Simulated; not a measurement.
# NaLiCl2: results and run times by method

The system is a crystal of composition NaLiCl2. A relaxation of cell and atoms at the r²SCAN+rVV10 level (4 atoms, 6×6×6 k mesh) took 37 s, on 2 threads of an AMD EPYC 7R13 (Zen 3). Every run below took under a minute.

Starting cell: 4 atoms, space group R3m, edges of 7.236 Å, angles of 32.7°, 24.58 Å³ per atom. Relaxation of cell and atoms, run with an electronic-structure code. Settings: plane waves to 500 eV with PAW; a 6×6×6 k mesh; no spin polarisation. r²SCAN+rVV10 took 37 s on 2 threads of an AMD EPYC 7R13 (Zen 3). Result: relaxed volume 24.29 Å³/atom, gap 5.68 eV.

Starting cell: 4 atoms, space group R3m, edges of 6.844 Å, angles of 33.6°, 21.81 Å³ per atom. Relaxation of cell and atoms, computed with an electronic-structure code. Settings: plane waves to 420 eV with PAW; a 6×6×6 k mesh; no spin polarisation. PBEsol took 7.5 s on 2 threads of an AMD EPYC 7R13 (Zen 3). Result: relaxed volume 24.58 Å³/atom, gap 5.02 eV.

The r²SCAN+rVV10 run was launched with `dft run input.yaml --threads 2 --pin off --max-ram 20275MiB --backend cpu --events-out ev --progress --plain --runs-dir out`.

Times are wall-clock times, each measured once on a shared host, where other jobs can slow it. The program was a development build of December 2026, and later builds may differ in speed. Gaps are read on the k mesh, which can miss the band edges. The results hold for the settings shown, and need not be converged.
